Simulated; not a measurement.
# Timings for Zn2I5: PBE, RPA@PBE and more

Zn2I5 has 7 atoms, and is taken here with a charge of −1 and with spin multiplicity 1. A run at the RPA@PBE/def2-SVPD level (243 basis functions) needed 26 s, on 4 threads of an Arm Neoverse V1, building on an earlier run.

Neighbour distances: Zn–I 2.52 to 2.73 Å, Zn–Zn 2.87 Å. Single points, computed with an electronic-structure code. Settings: no search from other starts. Each one ran with 4 threads of an Arm Neoverse V1.
- PBE-D4 (def2-SVP, 192 functions; core potential; started from an earlier run; also forces): 5.5 s; energy −5046.61878 hartree, HOMO–LUMO gap 3.91 eV
- r²SCAN-D4 (def2-SVP, 192 functions; core potential; started from an earlier run): 10 s; energy −5047.79063 hartree, HOMO–LUMO gap 4.40 eV
- HF (STO-3G, 171 functions): 46 s; energy −37768.14689 hartree, HOMO–LUMO gap 8.23 eV
- PBE0-D4 (def2-SVP, 192 functions; core potential; started from an earlier run): 11 s; energy −5046.82035 hartree, HOMO–LUMO gap 5.85 eV
- MP2 (def2-SVPD, 243 functions; 38 frozen orbitals; core potential; started from an earlier run): 18 s; energy −5040.09321 hartree, correlation energy −1.25143 hartree
- RPA@PBE (def2-SVPD, 243 functions; 38 frozen orbitals; core potential; started from an earlier run): 26 s; energy −5040.48093 hartree, correlation energy −1.73310 hartree

No ratio to PBE-D4/def2-SVP is drawn for the higher levels, since the runs differ in settings. The highest filled level lies above zero in at least one run, where the extra charge is then held only by the finite basis.

The RPA@PBE/def2-SVPD run was launched with `dft run in.yaml --threads 4 --pin off --events-out ev --progress --plain --max-ram 4787MiB`.

Each time is the wall time of a single run on a host shared with other jobs, which makes it rough. The times of the program are those of a development build of December 2026. Results belong to these settings; their convergence is not shown here.
